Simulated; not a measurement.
# The cost of calculations on HfTi3O8

The system is a periodic cell of composition HfTi3O8. A run at the HSE06 level (12 atoms, 4×4×4 k mesh) needed 82 s, on one NVIDIA H100 GPU and 2 threads of an AMD EPYC 7R13 (Zen 3).

Cell: 12 atoms, space group P1, edges of 4.898, 4.884 and 5.225 Å, angles of 89.2°, 97.6° and 88.1°, 10.31 Å³ per atom. Single points with forces, stress and bands on a path, run with an electronic-structure code. Settings: no spin polarisation. Each one ran with one NVIDIA H100 GPU and 2 threads of an AMD EPYC 7R13 (Zen 3).

| Method | Basis | k mesh | Gap (eV) | Pressure (GPa) | Largest force (eV/Å) | Wall time | Notes |
| --- | --- | --- | --- | --- | --- | --- | --- |
| PBE | PAW, 420 eV | 6×6×6 | 2.64 | 5.5 | 0.118 | 7.0 s | also fields on a grid |
| r²SCAN | PAW, 500 eV | 6×6×6 | 3.01 | 0.0 | 0.004 | 6.5 s |  |
| HSE06 | PAW, 420 eV | 4×4×4 | 4.22 | −2.2 | 0.239 | 82 s |  |
| PBE0 | PAW, 420 eV | 4×4×4 | 4.98 | −2.3 | 0.248 | 1.9 min |  |

No ratio to PBE is drawn for r²SCAN, HSE06 or PBE0, since the runs differ in settings.

Starting cell: 12 atoms, space group P1, edges of 4.952, 4.938 and 5.286 Å, angles of 88.2°, 98.5° and 88.3°, 10.64 Å³ per atom. Relaxation of cell and atoms, run with an electronic-structure code. Settings: plane waves to 500 eV with PAW; a 6×6×4 k mesh; no spin polarisation. r²SCAN took 51 s on one NVIDIA H100 GPU and 2 threads of an AMD EPYC 7R13 (Zen 3). Result: relaxed volume 10.31 Å³/atom, gap 3.01 eV.

Times are wall-clock times, each measured once on a host shared with other jobs, which makes it rough. Other jobs may have used the GPU too. The program was a development build of December 2026, and later builds may differ in speed. Gaps are read on the k mesh, which can miss the band edges. The results hold for the settings shown, and need not be converged.
